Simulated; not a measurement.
# What PBE and RPA@PBE cost for Zr2S5

Zr2S5 has 7 atoms, and is taken here with a charge of −1 and with spin multiplicity 2. A run at the RPA@PBE/def2-TZVPD level (310 basis functions) finished in 51 s, on 4 threads of an Arm Neoverse N1, building on an earlier run.

Neighbour distances: Zr–Zr 2.75 Å, Zr–S 2.28 to 2.70 Å, S–S 2.14 Å. Single points, computed with an electronic-structure code. Settings: def2-TZVPD (310 functions); unrestricted; no search from other starts; core potential; started from an earlier run. Hardware for each run: 4 threads of an Arm Neoverse N1.

| Method | Energy (hartree) | Correlation energy (hartree) | Wall time | Notes |
| --- | --- | --- | --- | --- |
| PBE-D4 | −2084.75644 | – | 31 s | also forces |
| revPBE-D4 | −2085.29991 | – | 29 s |  |
| r²SCAN-D4 | −2085.47580 | – | 65 s |  |
| HF | −2081.13607 | – | 38 s |  |
| PBE0-D4 | −2084.84451 | – | 52 s |  |
| B2PLYP | −2084.72033 | – | 64 s | 25 frozen orbitals |
| MP2 | −2082.64575 | −1.50969 | 47 s | 25 frozen orbitals |
| RPA@PBE | −2083.32363 | −2.32351 | 51 s | 25 frozen orbitals |

No ratio to PBE-D4 is drawn for the higher levels, since the runs differ in settings.

The RPA@PBE run was launched with `dft run in.yaml --threads 4 --pin off --events-out ev --progress --plain --max-ram 4787MiB`.

Each time is the wall time of a single run on a host shared with other jobs, which makes it rough. The program was a development build of December 2026, and later builds may differ in speed. The results hold for the settings shown, and need not be converged.
